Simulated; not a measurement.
# The cost of calculations on KNbSe2

The system is a crystal of composition KNbSe2. A run at the r²SCAN level (4 atoms, 5×5×5 k mesh) needed 16 s, on 1 thread of an Arm Neoverse V1. Every run below took under five minutes.

Starting cell: 4 atoms, space group R-3m, edges of 8.181 Å, angles of 26.3°, 23.74 Å³ per atom. Relaxation of cell and atoms, run with an electronic-structure code. Settings: plane waves to 420 eV with PAW; a 12×12×12 k mesh; no spin polarisation. PBE took 2.9 min on 1 thread of an Intel Xeon Platinum 8488C (Sapphire Rapids). Result: relaxed volume 23.87 Å³/atom, no gap.

Another cell: 4 atoms, space group R-3m, edges of 4.043, 4.043 and 7.798 Å, angles of 75°, 90° and 60°, 26.33 Å³ per atom. Single point with forces, stress and fields on a grid, run with an electronic-structure code. Settings: plane waves to 500 eV with PAW; a 5×5×5 k mesh; no spin polarisation. r²SCAN took 16 s on 1 thread of an Arm Neoverse V1. Result: no gap, pressure −6.6 GPa, largest force 0.894 eV/Å.

The forces show that the atoms are well away from equilibrium.

The r²SCAN run was launched with `dft run input.yaml --threads 1 --pin off --max-ram 2560MiB --backend cpu --events-out ev --progress --plain --runs-dir out`.

Each time is the wall time of a single run on a shared host, where other jobs can slow it. The times of the program are those of a development build of December 2026. Results belong to these settings; their convergence is not shown here.
